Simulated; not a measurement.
# CHBrCl2 at 2 levels of theory: results, times and hardware

CHBrCl2 (SMILES Cl[Cl+][CH-]Br) has 5 atoms, and is taken here as neutral and with spin multiplicity 1. A run at the r²SCAN-D4/def2-SVP level (87 basis functions) finished in 1.5 s, on 2 threads of an Arm Neoverse V1. Every run below took under ten seconds.

Neighbour distances: C–Br 1.87 Å, Cl–Cl 2.35 Å, C–Cl 1.61 Å, C–H 1.08 Å. Single points, run with an electronic-structure code. Each run used 2 threads of an Arm Neoverse V1.
- r²SCAN-D4 (def2-SVP, 87 functions; no search from other starts): 1.5 s; energy −3532.43846 hartree
- HF (STO-3G, 42 functions): 0.26 s; energy −3491.57909 hartree

No cost ratio is given, since the runs differ in settings.

The r²SCAN-D4/def2-SVP run was launched with `dft run input.yaml --threads 2 --pin off --max-ram 4350MiB --events-out events.jsonl --progress --plain --runs-dir runs`.

Times are wall-clock times, each measured once on a shared host, where other jobs can slow it. The times of the program are those of a development build of December 2026. Unless noted, its times include a search for a lower state from other starts. The results hold for the settings shown, and need not be converged.
